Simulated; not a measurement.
# Timings for C5H6Cl3NZr: PBE, HSE06 and more

C5H6Cl3NZr has 16 atoms, and is taken here with a charge of +1 and with spin multiplicity 2. A run at the HSE06-D4/def2-TZVP level (373 basis functions) finished in 4.1 s, on one NVIDIA H100 GPU and 2 threads of an AMD EPYC 7R13 (Zen 3), building on an earlier run.

Neighbour distances include: Zr–Cl 2.37 to 2.38 Å, Zr–C 2.48 to 2.54 Å, C–N 1.38 Å, C–C 1.42 to 1.43 Å. Single points, computed with an electronic-structure code. Settings: def2-TZVP (373 functions); unrestricted; no search from other starts; core potential. Hardware for each run: one NVIDIA H100 GPU and 2 threads of an AMD EPYC 7R13 (Zen 3).
- PBE-D4 (started from an earlier run): 3.8 s; energy −1675.82767 hartree
- HSE06-D4 (started from an earlier run): 4.1 s; energy −1675.88481 hartree
- PBE0-D4: 8.5 s; energy −1675.92293 hartree

No ratio to PBE-D4 is drawn for HSE06-D4 or PBE0-D4, because of different settings or a start from an earlier run.

The HSE06-D4 run was launched with `dft run in.yaml --threads 2 --pin off --events-out ev --progress --plain --max-ram 22528MiB --backend cuda --devices 0, --max-vram 18GiB`.

Times are wall-clock times, each measured once on a shared host, where other jobs can slow it. Other jobs may have used the GPU too. The program was a development build of December 2026, and later builds may differ in speed. Results belong to these settings; their convergence is not shown here.
